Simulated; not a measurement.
# B16As15H at 3 levels of theory: results, times and hardware

The system is a supercell of composition B16As15H. A run at the HSE06 level (32 atoms, 1×1×1 shifted k mesh) needed 18 s, on 8 threads of an AMD EPYC 9R45 (Zen 5), building on an earlier run. Every run below took under a minute.

Cell: 32 atoms, edges of 8.330 Å, angles of 109.5°, 13.90 Å³ per atom. Single points with forces, computed with an electronic-structure code. Settings: a 1×1×1 shifted k mesh; no spin polarisation. Each run used 8 threads of an AMD EPYC 9R45 (Zen 5).

| Method | Basis | Gap (eV) | Largest force (eV/Å) | Wall time | Notes |
| --- | --- | --- | --- | --- | --- |
| PBE | PAW (an earlier set), 550 eV | 1.05 | 0.041 | 3.8 s |  |
| r²SCAN | PAW (an earlier set), 500 eV | 1.16 | 0.184 | 4.5 s |  |
| HSE06 | PAW (an earlier set), 420 eV | – | 0.145 | 18 s | started from an earlier run; also populations and analysis of states |

No ratio to PBE is drawn for r²SCAN or HSE06, since the runs differ in settings. At one k point in this cell, the results of HSE06 may be off.

The HSE06 run was launched with `dft run input.yaml --threads 8 --pin off --max-ram 18841MiB --backend cpu --events-out ev --progress --plain --runs-dir out`.

Times are wall-clock times, each measured once on a shared host, where other jobs can slow it. The program was a development build of December 2026, and later builds may differ in speed. Gaps lie between the cell's highest filled and lowest empty level on the k mesh. The 1×1×1 mesh is coarse, and a denser one would cost more. Results belong to these settings; their convergence is not shown here.
